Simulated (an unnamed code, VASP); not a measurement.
# What HSE06 cost for In7GaAsP7

The system is an interface cell of composition In7GaAsP7. A run at the HSE06 level (16 atoms, 4×4×1 k mesh) finished in 2.1 min in the unnamed code, on 7 threads of an Arm Neoverse V2.

Cell: 16 atoms, edges of 4.002, 4.002 and 24.211 Å, angles of 90°. Single point with forces, populations and analysis of states, computed with the unnamed code. Settings: plane waves to 420 eV with PAW; a 4×4×1 k mesh; no spin polarisation. HSE06 took 2.1 min on 7 threads of an Arm Neoverse V2. Result: gap 1.40 eV, largest force 0.029 eV/Å.

The cell is the same as above. Single point with forces and stress, computed with VASP 6.6.1. Settings: plane waves to 400 eV with PAW (As, Ga_d, In_d, P); a 6×6×1 k mesh; no spin polarisation; PBEsol. Result: gap 0.50 eV, largest force 0.016 eV/Å.

Each time is the wall time of a single run on a shared host, where other jobs can slow it. The times of the unnamed code are those of a development build of December 2026. Gaps lie between the cell's highest filled and lowest empty level on the k mesh. Results belong to these settings; their convergence is not shown here.
